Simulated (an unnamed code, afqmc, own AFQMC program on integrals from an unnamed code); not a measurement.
# RuN2: results and run times by method

RuN2 has 3 atoms, and is taken here with a charge of +1 and with spin multiplicity 2. A run at the CCSDT(Q)/def2-SVP level (59 basis functions) took 28 s in the unnamed code, on one NVIDIA H100 GPU and 2 threads of an AMD EPYC 7R13 (Zen 3).

Neighbour distances: Ru–N 1.94 Å, N–N 1.10 Å. The geometry need not be a minimum. Single points, computed with the unnamed code. Settings: def2-SVP (59 functions); core potential.

| Method | Energy (hartree) | Correlation energy (hartree) | Wall time | Hardware | Notes |
| --- | --- | --- | --- | --- | --- |
| PBE | −203.86233 | – | 14 s | 1 thread, AMD EPYC 7R13 (Zen 3) | unrestricted |
| r²SCAN | −203.93349 | – | 28 s | 1 thread, AMD EPYC 7R13 (Zen 3) | unrestricted |
| HF | −202.67725 | – | 7.0 s | 1 thread, AMD EPYC 7R13 (Zen 3) | unrestricted |
| B3LYP | −203.99207 | – | 4.8 s | 1 thread, AMD EPYC 7R13 (Zen 3) | unrestricted |
| PBE0 | −203.82639 | – | 4.5 s | 1 thread, AMD EPYC 7R13 (Zen 3) | unrestricted |
| ωB97M-V | −203.85157 | – | 15 s | 1 thread, AMD EPYC 7R13 (Zen 3) | unrestricted |
| B2PLYP | −203.66430 | – | 8.0 s | 1 thread, AMD EPYC 7R13 (Zen 3) | 6 frozen orbitals; unrestricted |
| RPA@PBE | −203.30507 | −0.67981 | 16 s | 1 thread, AMD EPYC 7R13 (Zen 3) | 6 frozen orbitals; unrestricted |
| CCSD(T) | −203.12521 | −0.46894 | 41 s | 1 thread, AMD EPYC 7R13 (Zen 3) | 6 frozen orbitals; restricted open-shell; also forces |
| CCSDT(Q) | −203.12909 | −0.47281 | 28 s | 1 × NVIDIA H100 + 2 threads, AMD EPYC 7R13 (Zen 3) | 6 frozen orbitals; restricted open-shell |

No ratio to PBE is drawn for the higher levels, because of different hardware or settings or searches for a lower state. ⟨S²⟩ of the unrestricted determinant reaches 1.59, against 0.75 for a pure spin state. CCSDT(Q) lies 3.88 millihartree below CCSD(T).

The geometry is the same as above. Single point, run with afqmc (an in-house AFQMC program). Settings: def2-SVP (59 functions); restricted open-shell; 17 correlated electrons; integrals made beforehand. AFQMC/HF (phaseless, with the HF trial state; statistical error 1.19 millihartree) result: energy −203.12743 hartree.

The CCSDT(Q) run was launched with `dft run in.yaml --threads 2 --pin off --events-out ev --progress --plain --max-ram 24576MiB --backend cuda --devices 0, --max-vram 18GiB`.

Times are wall-clock times, each measured once on a shared host, where other jobs can slow it. Other jobs may have used the GPU too. The unnamed code was a development build of December 2026, and later builds may differ in speed. Unless noted, its times include a search for a lower state from other starts. The results hold for the settings shown, and need not be converged.
